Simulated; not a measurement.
# Timings for CH9BSi2: LDA, CCSD(T) and more

CH9BSi2 (SMILES B[SiH2][SiH2]C) has 13 atoms, and is taken here as neutral and with spin multiplicity 1. A run at the CCSD(T)/def2-TZVPP level (272 basis functions) needed 92 s, on 4 threads of an Arm Neoverse V2. Every run below took under five minutes.

Neighbour distances include: Si–Si 2.36 Å, Si–C 1.88 Å, B–Si 1.99 Å, Si–H 1.49 Å. Single points, run with an electronic-structure code. Each one ran with 4 threads of an Arm Neoverse V2.

| Method | Basis | Energy (hartree) | Correlation energy (hartree) | HOMO–LUMO gap (eV) | Dipole (D) | Wall time | Notes |
| --- | --- | --- | --- | --- | --- | --- | --- |
| LDA | def2-TZVPP (272 functions) | −644.30012 | – | 3.16 | – | 1.1 s |  |
| revPBE-D4 | def2-TZVPP (272 functions) | −647.24548 | – | 3.39 | – | 1.8 s |  |
| B97M-V | def2-TZVPP (272 functions) | −647.22743 | – | 3.78 | – | 9.0 s |  |
| r²SCAN-D4 | def2-TZVPP (272 functions) | −647.26055 | – | 3.83 | 0.91 | 4.0 s | also forces |
| HF | 6-31G (62 functions) | −645.48132 | – | – | – | 0.55 s |  |
| HSE06-D4 | def2-TZVPP (272 functions) | −647.01099 | – | 4.53 | – | 2.8 s |  |
| PBE0-D4 | def2-TZVPP (272 functions) | −647.03024 | – | 5.30 | – | 2.5 s |  |
| ωB97X-V | def2-TZVPP (272 functions) | −647.25336 | – | 9.64 | – | 7.0 s |  |
| B2PLYP | def2-TZVPP (272 functions) | −647.04094 | – | – | – | 4.5 s | 12 frozen orbitals |
| MP2 | def2-QZVPP (524 functions) | −646.26249 | −0.57075 | – | – | 19 s | 12 frozen orbitals |
| RPA@PBE | def2-TZVPP (272 functions) | −646.64742 | −1.03028 | – | – | 4.1 s | 12 frozen orbitals |
| CCSD(T) | def2-TZVPP (272 functions) | −646.29899 | −0.62825 | – | – | 92 s | 12 frozen orbitals |

With matching settings and hardware, B2PLYP/def2-TZVPP took about 3.9 times as long as LDA/def2-TZVPP, RPA@PBE/def2-TZVPP about 3.6 times and CCSD(T)/def2-TZVPP about 80 times. No ratio to LDA/def2-TZVPP is drawn for r²SCAN-D4/def2-TZVPP or MP2/def2-QZVPP, since the runs differ in settings.

The CCSD(T)/def2-TZVPP run was launched with `dft run in.yaml --threads 4 --pin off --events-out ev --progress --plain --max-ram 10444MiB`.

Each time is the wall time of a single run on a host shared with other jobs, which makes it rough. The times of the program are those of a development build of December 2026. Unless noted, its times include a search for a lower state from other starts. Results belong to these settings; their convergence is not shown here.
